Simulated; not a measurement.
How long does CCSD(T) take for GaGeHOF?

GaGeHOF (SMILES [F][GeH][O][Ga]) has 5 atoms, and is taken here as neutral and with spin multiplicity 2. A run at the CCSD(T)/def2-SVP level (97 basis functions) needed 20 s, on 2 threads of an Intel Xeon 6975P-C (Granite Rapids). Every run below took under a minute.

Neighbour distances: Ge–F 1.77 Å, Ge–O 1.76 Å, Ga–O 1.84 Å, Ge–H 1.58 Å. Single points, computed with an electronic-structure code. Settings: unrestricted. Each run used 2 threads of an Intel Xeon 6975P-C (Granite Rapids).

Method   Basis                       Energy (hartree)  Correlation energy (hartree)  Dipole (D)  Wall time  Notes
PBE0     def2-TZVPD (197 functions)  −4176.98119       –                             1.78        8.1 s      also forces
MP2      def2-TZVPP (172 functions)  −4174.57370       −0.91414                      –           16 s       20 frozen orbitals
CCSD(T)  def2-SVP (97 functions)     −4173.70574       −0.78805                      –           20 s       20 frozen orbitals

No ratio to PBE0/def2-TZVPD is drawn for MP2/def2-TZVPP or CCSD(T)/def2-SVP, since the runs differ in settings.

Another geometry was used too. Neighbour distances: Ge–F 1.83 Å, Ge–O 1.76 Å, Ga–O 1.80 Å, Ge–H 1.69 Å. Single point, run with an electronic-structure code. Settings: def2-SVP (97 functions); unrestricted; no search from other starts. r²SCAN-D4 took 1.6 s on 2 threads of an Intel Xeon 6975P-C (Granite Rapids). Result: energy −4176.84037 hartree.

The CCSD(T)/def2-SVP run was launched with:
    dft run input.yaml --threads 2 --pin off --max-ram 4350MiB --events-out events.jsonl --progress --plain --runs-dir runs

Each time is the wall time of a single run on a shared host, where other jobs can slow it. The program was a development build of December 2026, and later builds may differ in speed. Unless noted, its times include a search for a lower state from other starts. The results hold for the settings shown, and need not be converged.
